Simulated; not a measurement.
# WCl5 at 3 levels of theory: results, times and hardware

The system is a periodic cell of composition WCl5. A relaxation of cell and atoms at the r²SCAN-D4 level (36 atoms, 2×2×4 k mesh) finished in 5.0 min, on 8 threads of an Intel Xeon 6975P-C (Granite Rapids).

Starting cell: 36 atoms, space group C2/m, edges of 12.643, 12.643 and 6.231 Å, angles of 94.3°, 94.3° and 90.6°, 27.51 Å³ per atom. Relaxations of cell and atoms, computed with an electronic-structure code. Further output: populations. Settings: spin-polarised.
- LDA (plane waves to 420 eV with PAW; 2×2×4 mesh; also fields on a grid): 5.1 min on 8 threads of an AMD EPYC 9R45 (Zen 5); relaxed volume 22.46 Å³/atom, gap 0.19 eV, net moment 0.00 μB
- PBE (plane waves to 420 eV with PAW; 4×4×6 mesh): 29 min on 8 threads of an Intel Xeon Platinum 8259CL (Cascade Lake); relaxed volume 33.33 Å³/atom, gap 0.09 eV, net moment 6.00 μB
- r²SCAN-D4 (plane waves to 500 eV with PAW; 2×2×4 mesh; also fields on a grid): 5.0 min on 8 threads of an Intel Xeon 6975P-C (Granite Rapids); relaxed volume 26.00 Å³/atom, gap 0.38 eV, net moment 6.00 μB

No ratio to PBE is drawn for r²SCAN-D4, since the runs differ in hardware and settings.

The r²SCAN-D4 run was launched with `dft run input.yaml --threads 8 --pin off --max-ram 24576MiB --backend cpu --events-out ev --progress --plain --runs-dir out`.

Times are wall-clock times, each measured once on a host shared with other jobs, which makes it rough. The program was a development build of December 2026, and later builds may differ in speed. With spin, its times can include a search for a lower state. Gaps are read on the k mesh, which can miss the band edges. Some runs may not have reached the lowest state. The results hold for the settings shown, and need not be converged.
